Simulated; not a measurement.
# The cost of calculations on BBr3

The system is a crystal of composition BBr3. A relaxation of cell and atoms at the r²SCAN+rVV10 level (8 atoms, 6×6×4 k mesh) took 2.0 min, on 4 threads of an Arm Neoverse V1.

Starting cell: 8 atoms, space group C2/m, edges of 5.833, 5.833 and 6.610 Å, angles of 98.1°, 98.1° and 120°, 23.36 Å³ per atom. Relaxation of cell and atoms, run with an electronic-structure code. Settings: plane waves to 500 eV with PAW; a 6×6×4 k mesh; no spin polarisation. r²SCAN+rVV10 took 2.0 min on 4 threads of an Arm Neoverse V1. Result: relaxed volume 22.65 Å³/atom, gap 2.06 eV.

Starting cell: 8 atoms, space group P1, edges of 5.867, 5.920 and 6.649 Å, angles of 98.4°, 97.9° and 119.7°, 24.05 Å³ per atom. Relaxation of cell and atoms, run with an electronic-structure code. Further output: fields on a grid. Settings: plane waves to 420 eV with PAW; a 4×4×4 k mesh; no spin polarisation. PBEsol took 3.2 min on 4 threads of an Arm Neoverse V1. Result: relaxed volume 31.55 Å³/atom, gap 3.63 eV.

The r²SCAN+rVV10 run was launched with `dft run input.yaml --threads 4 --pin off --max-ram 4608MiB --backend cpu --events-out ev --progress --plain --runs-dir out`.

Each time is the wall time of a single run on a shared host, where other jobs can slow it. The program was a development build of December 2026, and later builds may differ in speed. Gaps are read on the k mesh, which can miss the band edges. Results belong to these settings; their convergence is not shown here.
